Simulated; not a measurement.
# C7H7ClO: results and run times by method

C7H7ClO (SMILES CC1=C(C=O)CC(Cl)=C1) has 16 atoms, and is taken here as neutral and with spin multiplicity 1. A run at the CCSD(T)/def2-SVP level (165 basis functions) finished in 70 s, on 4 threads of an Arm Neoverse V2.

Neighbour distances: C–Cl 1.72 Å, C–O 1.22 Å, C–C 1.36 to 1.51 Å, C–H 1.09 to 1.12 Å. Single points, computed with an electronic-structure code. Each run used 4 threads of an Arm Neoverse V2.

| Method | Basis | Energy (hartree) | Correlation energy (hartree) | Wall time | Notes |
| --- | --- | --- | --- | --- | --- |
| MP2 | def2-TZVPP (388 functions) | −805.15803 | −1.53796 | 17 s | 13 frozen orbitals |
| CCSD(T) | def2-SVP (165 functions) | −804.42739 | −1.35148 | 70 s | 13 frozen orbitals |

No cost ratio is given, since the runs differ in settings.

Another geometry was used too. Neighbour distances: C–Cl 1.70 Å, C–O 1.21 Å, C–C 1.35 to 1.50 Å, C–H 1.07 to 1.11 Å. Single point, computed with an electronic-structure code. Settings: def2-SVP (165 functions); no search from other starts. r²SCAN-D4 took 2.4 s on 4 threads of an Arm Neoverse V2. Result: energy −805.72992 hartree.

The CCSD(T)/def2-SVP run was launched with `dft run input.yaml --threads 4 --pin off --max-ram 7830MiB --events-out events.jsonl --progress --plain --runs-dir runs`.

Times are wall-clock times, each measured once on a host shared with other jobs, which makes it rough. The times of the program are those of a development build of December 2026. Unless noted, its times include a search for a lower state from other starts. The results hold for the settings shown, and need not be converged.
